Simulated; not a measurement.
# How long does RPA@PBE take for Hf3?

Hf3 has 3 atoms, and is taken here with a charge of −1 and with spin multiplicity 4, which need not be its ground state. A run at the RPA@PBE/def2-TZVPD level (129 basis functions) finished in 8.5 s, on 4 threads of an Arm Neoverse V2, building on an earlier run. Every run below took under five minutes.

Neighbour distances: Hf–Hf 2.70 Å. Single points, run with an electronic-structure code. Settings: def2-TZVPD (129 functions); unrestricted; core potential; started from an earlier run. Each run used 4 threads of an Arm Neoverse V2.

| Method | Energy (hartree) | Correlation energy (hartree) | Wall time | Notes |
| --- | --- | --- | --- | --- |
| LDA | −143.52437 | – | 4.2 s | no search from other starts |
| PBE-D4 | −143.91554 | – | 11 s | no search from other starts |
| B97M-V | −143.81622 | – | 52 s | no search from other starts |
| r²SCAN-D4 | −143.87713 | – | 29 s | no search from other starts |
| BHLYP-D4 | −143.46884 | – | 20 s | no search from other starts |
| PBE0-D4 | −143.77633 | – | 96 s |  |
| ωB97M-V | −143.53023 | – | 90 s | no search from other starts |
| PBE-QIDH | −143.46915 | – | 12 s | no frozen orbitals; no search from other starts |
| RPA@PBE | −143.34432 | −1.32996 | 8.5 s | no frozen orbitals; no search from other starts |

No ratio to PBE-D4 is drawn for the higher levels, because of different settings or a start from an earlier run. The highest filled level lies above zero in at least one run, where the extra charge is then held only by the finite basis. ⟨S²⟩ of the unrestricted determinant reaches 4.85, against 3.75 for a pure spin state.

The RPA@PBE run was launched with `dft run in.yaml --threads 4 --pin off --events-out ev --progress --plain --max-ram 3916MiB`.

Each time is the wall time of a single run on a shared host, where other jobs can slow it. The times of the program are those of a development build of December 2026. Unless noted, its times include a search for a lower state from other starts. Results belong to these settings; their convergence is not shown here.
